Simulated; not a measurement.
# What PBE and CCSD(T) cost for Si2PH9

Si2PH9 (SMILES P.[SiH3][SiH3]) has 12 atoms, and is taken here as neutral and with spin multiplicity 1. A run at the CCSD(T)/def2-TZVPPD level (297 basis functions) finished in 9.8 min, on 4 threads of an Arm Neoverse V1. Every run below took under ten minutes.

Neighbour distances: Si–Si 2.34 Å, P–H 1.42 Å, Si–H 1.49 Å. No bond of normal length joins Si2H6 and PH3, which come within 3.23 Å. Single points, run with an electronic-structure code. Each run used 4 threads of an Arm Neoverse V1.

| Method | Basis | Energy (hartree) | Correlation energy (hartree) | HOMO–LUMO gap (eV) | Wall time | Notes |
| --- | --- | --- | --- | --- | --- | --- |
| PBE-D4 | def2-TZVPPD (297 functions) | −925.26726 | – | – | 3.4 s |  |
| revPBE-D4 | def2-TZVPPD (297 functions) | −925.57952 | – | – | 2.7 s |  |
| B97M-V | def2-TZVPPD (297 functions) | −925.50953 | – | – | 13 s |  |
| r²SCAN-D4 | def2-TZVPPD (297 functions) | −925.65655 | – | – | 5.5 s |  |
| HF | STO-3G (36 functions) | −913.32587 | – | – | 0.10 s |  |
| B3LYP-D4 | def2-TZVPPD (297 functions) | −925.83417 | – | – | 4.1 s |  |
| PBE0-D4 | def2-TZVPPD (297 functions) | −925.36448 | – | 7.91 | 4.7 s |  |
| ωB97M-V | def2-TZVPPD (297 functions) | −925.64118 | – | – | 14 s |  |
| B2PLYP | def2-TZVPPD (297 functions) | −925.36310 | – | – | 8.5 s | 15 frozen orbitals |
| MP2 | def2-QZVPPD (525 functions) | −924.34728 | −0.47192 | – | 25 s | 15 frozen orbitals |
| CCSD(T) | def2-TZVPPD (297 functions) | −924.38466 | −0.53717 | – | 9.8 min | 15 frozen orbitals |

On like hardware and at like settings, ωB97M-V/def2-TZVPPD took about 4.1 times as long as PBE-D4/def2-TZVPPD, B2PLYP/def2-TZVPPD about 2.5 times and CCSD(T)/def2-TZVPPD about 170 times. No ratio to PBE-D4/def2-TZVPPD is drawn for MP2/def2-QZVPPD, since the runs differ in settings.

The CCSD(T)/def2-TZVPPD run was launched with `dft run in.yaml --threads 4 --pin off --events-out ev --progress --plain --max-ram 9574MiB`.

Times are wall-clock times, each measured once on a host shared with other jobs, which makes it rough. The program was a development build of December 2026, and later builds may differ in speed. Unless noted, its times include a search for a lower state from other starts. The results hold for the settings shown, and need not be converged.
